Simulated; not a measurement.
# The cost of calculations on C2H9GeN

C2H9GeN (SMILES C[CH2][GeH-][NH3+]) has 13 atoms, and is taken here as neutral and with spin multiplicity 1. A run at the r²SCAN-D4/def2-SVP level (119 basis functions) needed 2.1 s, on 2 threads of an Arm Neoverse V2. Every run below took under ten seconds.

Neighbour distances include: Ge–N 2.30 Å, Ge–C 2.05 Å, C–C 1.52 Å, Ge–H 1.64 Å. Single points, run with an electronic-structure code. Each one ran with 2 threads of an Arm Neoverse V2.

| Method | Basis | Energy (hartree) | Wall time | Notes |
| --- | --- | --- | --- | --- |
| r²SCAN-D4 | def2-SVP (119 functions) | −2212.91149 | 2.1 s | no search from other starts |
| HF | STO-3G (42 functions) | −2185.49138 | 0.18 s |  |

No ratio is drawn from the two times, since the runs differ in settings.

The r²SCAN-D4/def2-SVP run was launched with `dft run input.yaml --threads 2 --pin off --max-ram 4350MiB --events-out events.jsonl --progress --plain --runs-dir runs`.

Times are wall-clock times, each measured once on a host shared with other jobs, which makes it rough. The program was a development build of December 2026, and later builds may differ in speed. Unless noted, its times include a search for a lower state from other starts. The results hold for the settings shown, and need not be converged.
